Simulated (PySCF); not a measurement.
# C2H6GeO3: results and run times by method

C2H6GeO3 has 12 atoms, and is taken here as neutral and with spin multiplicity 1. A run at the CCSD(T)/def2-SVP level (132 basis functions) took 5.0 min in PySCF, on 2 threads of an Arm Neoverse V2. Every run below took under ten minutes.

Neighbour distances include: Ge–O 1.76 to 1.78 Å, Ge–C 1.92 Å, C–C 1.33 Å, O–H 0.96 Å. Single points, run with PySCF 2.14.0. Settings: density fitting. Hardware for each run: 2 threads of an Arm Neoverse V2.

| Method | Basis | Energy (hartree) | Correlation energy (hartree) | HOMO–LUMO gap (eV) | Dipole (D) | Wall time | Notes |
| --- | --- | --- | --- | --- | --- | --- | --- |
| PBE-D4 | def2-TZVPP (287 functions) | −2382.05108 | – | 5.24 | 1.06 | 41 s |  |
| SVWN5 | def2-TZVPP (287 functions) | −2377.21957 | – | 5.19 | 1.10 | 31 s |  |
| r²SCAN-D4 | def2-TZVPP (287 functions) | −2382.54101 | – | 5.80 | 1.10 | 84 s |  |
| B3LYP-D4 | def2-TZVPP (287 functions) | −2382.76745 | – | 7.16 | 1.11 | 35 s |  |
| PBE0-D4 | def2-TZVPP (287 functions) | −2382.11105 | – | 7.65 | 1.11 | 35 s |  |
| ωB97M-V | def2-TZVPP (287 functions) | −2382.48776 | – | 12.05 | 1.12 | 2.3 min |  |
| B2PLYP | def2-TZVPP (287 functions) | −2382.12547 | – | – | – | 34 s | 14 frozen orbitals |
| MP2 | def2-TZVPP (287 functions) | −2380.69428 | −1.29602 | – | – | 9.9 s | 14 frozen orbitals |
| CCSD(T) | def2-SVP (132 functions) | −2379.85733 | −1.11023 | – | – | 5.0 min | 14 frozen orbitals |

On like hardware and at like settings, ωB97M-V/def2-TZVPP took about 3.3 times as long as PBE-D4/def2-TZVPP, B2PLYP/def2-TZVPP about 0.84 times and MP2/def2-TZVPP about 0.24 times. A ratio under one can come from fewer iterations or a quieter host. No ratio to PBE-D4/def2-TZVPP is drawn for CCSD(T)/def2-SVP, since the runs differ in settings.

The CCSD(T)/def2-SVP run was launched with `python input.py`.

Each time is the wall time of a single run on a host shared with other jobs, which makes it rough. The results hold for the settings shown, and need not be converged.
